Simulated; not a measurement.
# C2H12Si3 at 4 levels of theory: results, times and hardware

C2H12Si3 (SMILES C[SiH](C)[SiH2][SiH3]) has 17 atoms, and is taken here as neutral and with spin multiplicity 1. A run at the MP2/def2-TZVPP level (356 basis functions) needed 34 s, on 2 threads of an AMD EPYC (Zen 3). Every run below took under a minute.

Neighbour distances: Si–Si 2.34 to 2.35 Å, Si–C 1.88 to 1.89 Å, Si–H 1.50 Å, C–H 1.10 Å. Single points, run with an electronic-structure code. Hardware for each run: 2 threads of an AMD EPYC (Zen 3).

| Method | Basis | Energy (hartree) | Correlation energy (hartree) | HOMO–LUMO gap (eV) | Dipole (D) | Wall time | Notes |
| --- | --- | --- | --- | --- | --- | --- | --- |
| PBE0 | def2-SVPD (208 functions) | −951.12833 | – | 7.60 | 1.26 | 22 s | also forces |
| MP2 | def2-TZVPP (356 functions) | −950.33821 | −0.74263 | – | – | 34 s | 17 frozen orbitals |
| CCSD(T) | def2-SVP (142 functions) | −949.91201 | −0.71148 | – | – | 56 s | 17 frozen orbitals |

No ratio to PBE0/def2-SVPD is drawn for MP2/def2-TZVPP or CCSD(T)/def2-SVP, since the runs differ in settings.

Another geometry was used too. Neighbour distances: Si–Si 2.31 to 2.33 Å, Si–C 1.91 Å, Si–H 1.46 to 1.48 Å, C–H 1.09 Å. Single point, computed with an electronic-structure code. Settings: def2-SVP (142 functions); no search from other starts. r²SCAN-D4 took 5.4 s on 2 threads of an AMD EPYC (Zen 3). Result: energy −951.45277 hartree, HOMO–LUMO gap 6.47 eV.

The MP2/def2-TZVPP run was launched with `dft run input.yaml --threads 2 --pin off --max-ram 5220MiB --events-out events.jsonl --progress --plain --runs-dir runs`.

Each time is the wall time of a single run on a host shared with other jobs, which makes it rough. The times of the program are those of a development build of December 2026. Unless noted, its times include a search for a lower state from other starts. Results belong to these settings; their convergence is not shown here.
